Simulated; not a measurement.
# The cost of calculations on As5P4

As5P4 has 9 atoms, and is taken here with a charge of −1 and with spin multiplicity 1. A run at the PBE0-D4/def2-TZVPD level (442 basis functions) finished in 62 s, on 4 threads of an Arm Neoverse V1, building on an earlier run. Every run below took under five minutes.

Neighbour distances: As–As 2.35 to 2.46 Å, As–P 2.36 to 2.54 Å, P–P 2.23 to 2.35 Å. Single points, computed with an electronic-structure code. Settings: def2-TZVPD (442 functions); no search from other starts; started from an earlier run. Each run used 4 threads of an Arm Neoverse V1.

| Method | Energy (hartree) | HOMO–LUMO gap (eV) | Wall time | Notes |
| --- | --- | --- | --- | --- |
| PBE-D4 | −12542.86538 | 1.31 | 26 s | also forces |
| r²SCAN-D4 | −12544.96063 | 1.43 | 49 s |  |
| PBE0-D4 | −12543.25860 | 2.50 | 62 s |  |

No ratio to PBE-D4 is drawn for r²SCAN-D4 or PBE0-D4, since the runs differ in settings.

The PBE0-D4 run was launched with `dft run in.yaml --threads 4 --pin off --events-out ev --progress --plain --max-ram 6963MiB`.

Each time is the wall time of a single run on a host shared with other jobs, which makes it rough. The times of the program are those of a development build of December 2026. Results belong to these settings; their convergence is not shown here.
